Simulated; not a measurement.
What MP2 and CCSD(T) cost for C4H7AlO

C4H7AlO has 13 atoms, and is taken here as neutral and with spin multiplicity 1. A run at the CCSD(T)/def2-SVP level (123 basis functions) took 21 s, on 2 threads of an Arm Neoverse V2. Every run below took under a minute.

Neighbour distances include: Al–C 1.98 to 2.32 Å, C–O 1.42 Å, C–C 1.28 to 1.36 Å, Al–H 1.58 Å. Single points, run with an electronic-structure code. Each one ran with 2 threads of an Arm Neoverse V2.

Method   Basis                       Energy (hartree)  Correlation energy (hartree)  Wall time  Notes
MP2      def2-TZVPP (295 functions)  −473.31174        −0.97298                      11 s       10 frozen orbitals
CCSD(T)  def2-SVP (123 functions)    −472.85493        −0.87027                      21 s       10 frozen orbitals

No cost ratio is given, since the runs differ in settings.

The CCSD(T)/def2-SVP run was launched with:
    dft run input.yaml --threads 2 --pin off --max-ram 5220MiB --events-out events.jsonl --progress --plain --runs-dir runs

Each time is the wall time of a single run on a shared host, where other jobs can slow it. The times of the program are those of a development build of December 2026. Unless noted, its times include a search for a lower state from other starts. Results belong to these settings; their convergence is not shown here.
